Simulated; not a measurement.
# Au2Cu at 3 levels of theory: results, times and hardware

Au2Cu has 3 atoms, and is taken here with a charge of −1 and with spin multiplicity 1. A run at the PBE0-D4/def2-TZVPD level (134 basis functions) finished in 4.7 s, on 4 threads of an Arm Neoverse V2. Every run below took under ten seconds.

Neighbour distances: Au–Au 2.76 Å, Au–Cu 2.47 Å. Single points, computed with an electronic-structure code. Settings: def2-TZVPD (134 functions); core potential. Each run used 4 threads of an Arm Neoverse V2.

| Method | Energy (hartree) | HOMO–LUMO gap (eV) | Wall time | Notes |
| --- | --- | --- | --- | --- |
| PBE-D4 | −1911.95131 | 0.03 | 1.2 s | no search from other starts; started from an earlier run |
| r²SCAN-D4 | −1912.20180 | 0.30 | 3.4 s | no search from other starts; started from an earlier run |
| PBE0-D4 | −1911.83750 | 1.27 | 4.7 s |  |

No ratio to PBE-D4 is drawn for r²SCAN-D4 or PBE0-D4, because of different settings or a start from an earlier run. The highest filled level lies above zero in at least one run, where the extra charge is then held only by the finite basis.

The PBE0-D4 run was launched with `dft run in.yaml --threads 4 --pin off --events-out ev --progress --plain --max-ram 3916MiB`.

Each time is the wall time of a single run on a host shared with other jobs, which makes it rough. The times of the program are those of a development build of December 2026. Unless noted, its times include a search for a lower state from other starts. Results belong to these settings; their convergence is not shown here.
